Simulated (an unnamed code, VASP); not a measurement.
# Timings for Cu2GeCl4: PBEsol and r²SCAN

The system is a crystal of composition Cu2GeCl4. A relaxation of cell and atoms at the r²SCAN+rVV10 level (7 atoms, 4×4×4 k mesh) took 2.1 h in VASP, with 1 MPI rank on an AMD EPYC (Zen 5).

Starting cell: 7 atoms, space group P-42m, edges of 5.345, 5.345 and 5.753 Å, angles of 90°, 23.48 Å³ per atom. Relaxation of cell and atoms, run with VASP 6.6.1. Settings: plane waves to 660 eV with PAW (Cl, Cu, Ge_d); a 4×4×4 k mesh; no spin polarisation. r²SCAN+rVV10 took 2.1 h with 1 MPI rank on an AMD EPYC (Zen 5). Result: relaxed volume 23.27 Å³/atom, gap 1.80 eV.

The time of r²SCAN+rVV10 includes a first relaxation with PBE, which took 23 min.

Starting cell: 7 atoms, space group P1, edges of 5.352, 5.303 and 5.815 Å, angles of 90.1°, 88.4° and 89.4°, 23.57 Å³ per atom. Relaxation of cell and atoms, run with the unnamed code. Further output: fields on a grid. Settings: plane waves to 420 eV with PAW; a 4×4×4 k mesh; no spin polarisation; PBEsol. Result: relaxed volume 22.22 Å³/atom, gap 1.56 eV.

Each step of the r²SCAN+rVV10 run was launched with `mpirun -np 1 vasp_std > vasp.out`.

Times are wall-clock times, each measured once on a host shared with other jobs, which makes it rough. The unnamed code was a development build of December 2026. Gaps are read on the k mesh, which can miss the band edges. The results hold for the settings shown, and need not be converged.
